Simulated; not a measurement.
# What PBE and r²SCAN cost for W17HS36

The system is a supercell of composition W17HS36 with a charge of −2 per cell. A run at the r²SCAN level (54 atoms, 1×1×1 shifted k mesh) needed 90 s, on 8 threads of an Arm Neoverse V2.

Cell: 54 atoms, edges of 9.381, 9.381 and 12.165 Å, angles of 90°, 90° and 120°, 17.17 Å³ per atom. Single points with forces, run with an electronic-structure code. Settings: spin-polarised; total moment held. Each one ran with 8 threads of an Arm Neoverse V2.
- LDA (plane waves to 420 eV with PAW (an earlier set); 1×1×1 shifted mesh): 30 s; gap 0.14 eV, largest force 0.447 eV/Å, net moment 1.00 μB
- PBE (plane waves to 420 eV with PAW (an earlier set); 1×1×1 mesh; started from an earlier run): 18 s; gap 0.13 eV, largest force 0.886 eV/Å, net moment 1.00 μB
- r²SCAN (plane waves to 500 eV with PAW (an earlier set); 1×1×1 shifted mesh): 90 s; gap 0.37 eV, largest force 0.336 eV/Å, net moment 1.00 μB

No ratio to PBE is drawn for r²SCAN, since the runs differ in settings.

The r²SCAN run was launched with `dft run input.yaml --threads 8 --pin off --max-ram 18841MiB --backend cpu --events-out ev --progress --plain --runs-dir out`.

Times are wall-clock times, each measured once on a shared host, where other jobs can slow it. The program was a development build of December 2026, and later builds may differ in speed. With spin, its times can include a search for a lower state. Gaps lie between the cell's highest filled and lowest empty level on the k mesh. The 1×1×1 mesh is coarse, and a denser one would cost more. Some runs may not have reached the lowest state. The results hold for the settings shown, and need not be converged.
